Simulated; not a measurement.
# What BLYP and CCSD(T) cost for C7H12O2

C7H12O2 (SMILES CC(=O)C=C(O)C(C)C) has 21 atoms, and is taken here as neutral and with spin multiplicity 1. A run at the CCSD(T)/def2-TZVPP level (447 basis functions) took 27 s, on one NVIDIA H100 GPU and 4 threads of an AMD EPYC 7R13 (Zen 3). Every run below took under a minute.

Neighbour distances: C–O 1.25 to 1.31 Å, C–C 1.37 to 1.53 Å, O–H 1.03 Å, C–H 1.08 to 1.09 Å. Single points, run with an electronic-structure code. Each run used one NVIDIA H100 GPU and 4 threads of an AMD EPYC 7R13 (Zen 3).

| Method | Basis | Energy (hartree) | Correlation energy (hartree) | HOMO–LUMO gap (eV) | Dipole (D) | Wall time | Notes |
| --- | --- | --- | --- | --- | --- | --- | --- |
| BLYP-D4 | def2-TZVPP (447 functions) | −424.47142 | – | 3.70 | – | 3.8 s |  |
| revPBE-D4 | def2-TZVPP (447 functions) | −424.52683 | – | 3.71 | – | 3.6 s |  |
| B97M-V | def2-TZVPP (447 functions) | −424.56745 | – | 4.18 | – | 3.8 s |  |
| r²SCAN-D4 | def2-TZVPP (447 functions) | −424.36705 | – | 4.07 | 2.86 | 4.7 s | also forces |
| HSE06-D4 | def2-TZVPP (447 functions) | −424.09543 | – | 4.95 | – | 4.1 s |  |
| PBE0-D4 | def2-TZVPP (447 functions) | −424.11973 | – | 5.73 | – | 3.0 s |  |
| ωB97X-V | def2-TZVPP (447 functions) | −424.47170 | – | 10.14 | – | 7.0 s |  |
| PBE-QIDH | def2-TZVPP (447 functions) | −424.04197 | – | – | – | 3.8 s | 9 frozen orbitals |
| MP2 | def2-QZVPP (873 functions) | −423.73636 | −1.75796 | – | – | 10 s | 9 frozen orbitals |
| RPA@PBE | def2-TZVPP (447 functions) | −424.50839 | −2.64857 | – | – | 3.7 s | 9 frozen orbitals |
| CCSD(T) | def2-TZVPP (447 functions) | −423.73486 | −1.77531 | – | – | 27 s | 9 frozen orbitals |

No ratio to BLYP-D4/def2-TZVPP is drawn for the higher levels, because of different settings or a GPU on a shared host.

The CCSD(T)/def2-TZVPP run was launched with `dft run in.yaml --threads 4 --pin off --events-out ev --progress --plain --max-ram 41984MiB --backend cuda --devices 0, --max-vram 37GiB`.

Times are wall-clock times, each measured once on a shared host, where other jobs can slow it. Other jobs may have used the GPU too. The program was a development build of December 2026, and later builds may differ in speed. Unless noted, its times include a search for a lower state from other starts. The results hold for the settings shown, and need not be converged.
